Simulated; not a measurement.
# The cost of calculations on C2H2AlP

C2H2AlP (SMILES [CH2]1[C]2=[P][Al]12) has 6 atoms, and is taken here as neutral and with spin multiplicity 3, which need not be its ground state. A run at the PBE0/def2-TZVPD level (178 basis functions) needed 20 s, on 1 thread of an Arm Neoverse V1.

Neighbour distances include: Al–P 2.55 Å, C–P 1.62 Å, Al–C 2.23 to 2.27 Å, C–C 1.38 Å. Single point, run with an electronic-structure code. Settings: def2-TZVPD (178 functions); unrestricted. PBE0 took 20 s on 1 thread of an Arm Neoverse V1. Result: energy −660.76161 hartree.

Another geometry was used too. Neighbour distances include: Al–P 2.55 Å, C–P 1.61 Å, Al–C 2.17 to 2.29 Å, C–C 1.39 Å. Single point, computed with an electronic-structure code. Settings: def2-SVP (74 functions); unrestricted; no search from other starts. r²SCAN-D4 took 5.4 s on 1 thread of an Arm Neoverse V1. Result: energy −660.71790 hartree.

The PBE0/def2-TZVPD run was launched with `dft run input.yaml --threads 1 --pin off --max-ram 2610MiB --events-out events.jsonl --progress --plain --runs-dir runs`.

Times are wall-clock times, each measured once on a host shared with other jobs, which makes it rough. The program was a development build of December 2026, and later builds may differ in speed. Unless noted, its times include a search for a lower state from other starts. Results belong to these settings; their convergence is not shown here.
